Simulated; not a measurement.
# What r²SCAN and CCSD(T) cost for C4H12BOP

C4H12BOP (SMILES CCC(C)OBP) has 19 atoms, and is taken here as neutral and with spin multiplicity 1. A run at the CCSD(T)/def2-SVP level (162 basis functions) finished in 56 s, on 4 threads of an Arm Neoverse V1. Every run below took under a minute.

Neighbour distances include: B–P 1.92 Å, C–O 1.44 Å, B–O 1.35 Å, C–C 1.52 Å. Single points, run with an electronic-structure code. Each one ran with 4 threads of an Arm Neoverse V1.

| Method | Basis | Energy (hartree) | Correlation energy (hartree) | Wall time | Notes |
| --- | --- | --- | --- | --- | --- |
| MP2 | def2-TZVPP (396 functions) | −600.09259 | −1.19408 | 14 s | 11 frozen orbitals |
| CCSD(T) | def2-SVP (162 functions) | −599.58162 | −1.08798 | 56 s | 11 frozen orbitals |

No ratio is drawn from the two times, since the runs differ in settings.

Another geometry was used too. Neighbour distances include: B–P 1.93 Å, C–O 1.42 Å, B–O 1.31 Å, C–C 1.52 to 1.53 Å. Single point, run with an electronic-structure code. Settings: def2-SVP (162 functions); no search from other starts. r²SCAN-D4 took 2.5 s on 4 threads of an Arm Neoverse V1. Result: energy −600.63261 hartree.

The CCSD(T)/def2-SVP run was launched with `dft run input.yaml --threads 4 --pin off --max-ram 7830MiB --events-out events.jsonl --progress --plain --runs-dir runs`.

Times are wall-clock times, each measured once on a shared host, where other jobs can slow it. The times of the program are those of a development build of December 2026. Unless noted, its times include a search for a lower state from other starts. Results belong to these settings; their convergence is not shown here.
